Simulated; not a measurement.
# SrCoNiAs2: results and run times by method

The system is a crystal of composition SrCoNiAs2. A relaxation of cell and atoms at the r²SCAN level (5 atoms, 6×6×6 k mesh) finished in 83 s, on 4 threads of an Intel Xeon Platinum 8488C (Sapphire Rapids). Every run below took under five minutes.

Starting cell: 5 atoms, space group I-4m2, edges of 3.985, 3.985 and 6.384 Å, angles of 108.2°, 108.2° and 90°, 18.19 Å³ per atom. Relaxations of cell and atoms, computed with an electronic-structure code. Each one ran with 4 threads of an Intel Xeon Platinum 8488C (Sapphire Rapids).
- PBE (plane waves to 420 eV with PAW; 6×6×6 mesh; no spin polarisation): 13 s; relaxed volume 18.53 Å³/atom, no gap
- PBEsol (plane waves to 420 eV with PAW; 10×10×10 mesh; no spin polarisation; also fields on a grid): 77 s; relaxed volume 17.55 Å³/atom, no gap
- r²SCAN (plane waves to 500 eV with PAW; 6×6×6 mesh; spin-polarised; also populations): 83 s; relaxed volume 18.28 Å³/atom, no gap, net moment 1.68 μB

No ratio to PBE is drawn for r²SCAN, since the runs differ in settings.

The r²SCAN run was launched with `dft run input.yaml --threads 4 --pin off --max-ram 6144MiB --backend cpu --events-out ev --progress --plain --runs-dir out`.

Each time is the wall time of a single run on a host shared with other jobs, which makes it rough. The times of the program are those of a development build of December 2026. With spin, its times can include a search for a lower state. Some runs may not have reached the lowest state. Results belong to these settings; their convergence is not shown here.
